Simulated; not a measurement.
# Be6: results and run times by method

Be6 has 6 atoms, and is taken here with a charge of +1 and with spin multiplicity 2. A run at the CCSD(T)/def2-TZVPP level (114 basis functions) needed 30 s, on 4 threads of an Arm Neoverse V2, building on an earlier run. Every run below took under a minute.

Neighbour distances: Be–Be 1.88 to 2.33 Å. Single points, computed with an electronic-structure code. Settings: unrestricted. Each one ran with 4 threads of an Arm Neoverse V2.

| Method | Basis | Energy (hartree) | Correlation energy (hartree) | Wall time | Notes |
| --- | --- | --- | --- | --- | --- |
| PBE | def2-TZVP (114 functions) | −87.85167 | – | 1.8 s | no search from other starts; started from an earlier run |
| r²SCAN | def2-TZVP (114 functions) | −87.97432 | – | 6.5 s | no search from other starts; started from an earlier run |
| PBE0 | def2-TZVP (114 functions) | −87.87548 | – | 9.0 s |  |
| CCSD(T) | def2-TZVPP (114 functions) | −87.82892 | −0.47865 | 30 s | no frozen orbitals; no search from other starts; started from an earlier run |

No ratio to PBE/def2-TZVP is drawn for r²SCAN/def2-TZVP, PBE0/def2-TZVP or CCSD(T)/def2-TZVPP, because of different settings or a start from an earlier run. ⟨S²⟩ of the unrestricted determinant reaches 1.54, against 0.75 for a pure spin state. The T1 diagnostic reaches 0.079, so coupled cluster is less dependable here than usual.

The CCSD(T)/def2-TZVPP run was launched with `dft run in.yaml --threads 4 --pin off --events-out ev --progress --plain --max-ram 3916MiB`.

Times are wall-clock times, each measured once on a shared host, where other jobs can slow it. The times of the program are those of a development build of December 2026. Unless noted, its times include a search for a lower state from other starts. Results belong to these settings; their convergence is not shown here.
